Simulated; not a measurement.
# What LDA and CCSD(T) cost for C2H4BFO2

C2H4BFO2 (SMILES CC(=O)OBF) has 10 atoms, and is taken here as neutral and with spin multiplicity 1. A run at the CCSD(T)/def2-TZVPP level (242 basis functions) finished in 2.4 min, on 4 threads of an Arm Neoverse V2. Every run below took under five minutes.

Neighbour distances include: C–O 1.19 to 1.37 Å, B–F 1.32 Å, B–O 1.37 Å, C–C 1.49 Å. Single points, computed with an electronic-structure code. Hardware for each run: 4 threads of an Arm Neoverse V2.

| Method | Basis | Energy (hartree) | Correlation energy (hartree) | HOMO–LUMO gap (eV) | Dipole (D) | Wall time | Notes |
| --- | --- | --- | --- | --- | --- | --- | --- |
| LDA | def2-TZVPP (242 functions) | −351.31955 | – | 4.81 | – | 0.90 s |  |
| BLYP-D4 | def2-TZVPP (242 functions) | −353.96691 | – | 4.93 | – | 1.5 s |  |
| B97M-V | def2-TZVPP (242 functions) | −353.95825 | – | 5.79 | – | 7.0 s |  |
| r²SCAN-D4 | def2-TZVPP (242 functions) | −353.85141 | – | 5.56 | 2.29 | 3.5 s | also forces |
| HSE06-D4 | def2-TZVPP (242 functions) | −353.62809 | – | 6.93 | – | 2.2 s |  |
| PBE0-D4 | def2-TZVPP (242 functions) | −353.64519 | – | 7.73 | – | 1.9 s |  |
| ωB97X-V | def2-TZVPP (242 functions) | −353.91349 | – | 12.55 | – | 5.5 s |  |
| B2PLYP | def2-TZVPP (242 functions) | −353.78674 | – | – | – | 4.0 s | 6 frozen orbitals |
| MP2 | def2-QZVPP (462 functions) | −353.42392 | −1.21484 | – | – | 15 s | 6 frozen orbitals |
| RPA@PBE | def2-TZVPP (242 functions) | −353.87645 | −1.75469 | – | – | 4.1 s | 6 frozen orbitals |
| CCSD(T) | def2-TZVPP (242 functions) | −353.38379 | −1.19091 | – | – | 2.4 min | 6 frozen orbitals |

With matching settings and hardware, B2PLYP/def2-TZVPP took about 2.7 times as long as BLYP-D4/def2-TZVPP, RPA@PBE/def2-TZVPP about 2.7 times and CCSD(T)/def2-TZVPP about 96 times. No ratio to BLYP-D4/def2-TZVPP is drawn for r²SCAN-D4/def2-TZVPP or MP2/def2-QZVPP, since the runs differ in settings.

The CCSD(T)/def2-TZVPP run was launched with `dft run in.yaml --threads 4 --pin off --events-out ev --progress --plain --max-ram 10444MiB`.

Each time is the wall time of a single run on a host shared with other jobs, which makes it rough. The times of the program are those of a development build of December 2026. Unless noted, its times include a search for a lower state from other starts. The results hold for the settings shown, and need not be converged.
